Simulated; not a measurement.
C5H14Si: results and run times by method

C5H14Si has 20 atoms, and is taken here as neutral and with spin multiplicity 3, which need not be its ground state. A run at the PBE0-D4/def2-TZVP level (276 basis functions) finished in 65 s, on 4 threads of an Intel Xeon at 2.5 GHz.

Neighbour distances: Si–C 1.89 to 1.90 Å, C–C 1.53 to 1.54 Å, Si–H 1.51 Å, C–H 1.11 Å. Single points, computed with an electronic-structure code. Settings: def2-TZVP (276 functions); unrestricted; no search from other starts. Hardware for each run: 4 threads of an Intel Xeon at 2.5 GHz.

Method     Energy (hartree)  Wall time  Notes
PBE-D4     −487.85467        30 s       started from an earlier run
r²SCAN-D4  −488.12219        49 s       started from an earlier run
PBE0-D4    −487.90719        65 s

No ratio to PBE-D4 is drawn for r²SCAN-D4 or PBE0-D4, because of different settings or a start from an earlier run.

The PBE0-D4 run was launched with:
    dft run in.yaml --threads 4 --pin off --events-out ev --progress --plain --max-ram 4787MiB

Times are wall-clock times, each measured once on a shared host, where other jobs can slow it. The times of the program are those of a development build of December 2026. The results hold for the settings shown, and need not be converged.
